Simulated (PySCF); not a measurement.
# C7H14GeO: results and run times by method

C7H14GeO (SMILES C1C[CH]([GeH2][O]C2CC2)C1) has 23 atoms, and is taken here as neutral and with spin multiplicity 1. An NMR calculation at the PBE0/pcSseg-1 level (247 basis functions) took 66 s in PySCF, on 1 thread of an Arm Neoverse V1. Every run below took under five minutes.

Neighbour distances include: Ge–O 1.80 Å, Ge–C 1.95 Å, C–O 1.38 Å, C–C 1.49 to 1.55 Å. NMR calculations, computed with PySCF 2.14.0 (with in-house routines). Settings: pcSseg-1 (247 functions); density fitting. Each run used 1 thread of an Arm Neoverse V1.

| Method | Mean C shielding (ppm) | Mean H shielding (ppm) | HOMO–LUMO gap (eV) | Wall time | Notes |
| --- | --- | --- | --- | --- | --- |
| KT2 | 157.5 | 29.01 | 5.44 | 90 s |  |
| PBE0 | 161.3 | 29.23 | 7.83 | 66 s | also field gradients |

No cost ratio is given, since the runs differ in settings.

Times are wall-clock times, each measured once on a shared host, where other jobs can slow it. Results belong to these settings; their convergence is not shown here.
